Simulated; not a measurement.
# How long does r²SCAN take for TlSbS2?

The system is a crystal of composition TlSbS2. A run at the r²SCAN level (8 atoms, 6×6×2 k mesh) finished in 17 s, on 2 threads of an Arm Neoverse V1.

Cell: 8 atoms, space group P4/nmm, edges of 3.957, 3.957 and 13.526 Å, angles of 90°, 26.48 Å³ per atom. Single points with forces, stress and bands on a path, run with an electronic-structure code. Settings: a 6×6×2 k mesh; no spin polarisation. Hardware for each run: 2 threads of an Arm Neoverse V1.

| Method | Basis | Gap (eV) | Pressure (GPa) | Largest force (eV/Å) | Wall time |
| --- | --- | --- | --- | --- | --- |
| PBE | PAW, 420 eV | 0.40 | 1.2 | 0.253 | 8.1 s |
| r²SCAN | PAW, 500 eV | 0.47 | 0.0 | 0.001 | 17 s |

No ratio is drawn from the two times, since the runs differ in settings.

Starting cell: 8 atoms, space group P4/nmm, edges of 3.926, 3.926 and 13.007 Å, angles of 90°, 25.05 Å³ per atom. Relaxation of cell and atoms, computed with an electronic-structure code. Settings: plane waves to 500 eV with PAW; a 6×6×2 k mesh; no spin polarisation. r²SCAN+rVV10 took 46 s on 4 threads of an AMD EPYC 7B13 (Zen 3). Result: relaxed volume 25.62 Å³/atom, gap 0.47 eV.

The r²SCAN run was launched with `dft run input.yaml --threads 2 --pin off --max-ram 3686MiB --backend cpu --events-out ev --progress --plain --runs-dir out`.

Times are wall-clock times, each measured once on a shared host, where other jobs can slow it. The program was a development build of December 2026, and later builds may differ in speed. Gaps are read on the k mesh, which can miss the band edges. The results hold for the settings shown, and need not be converged.
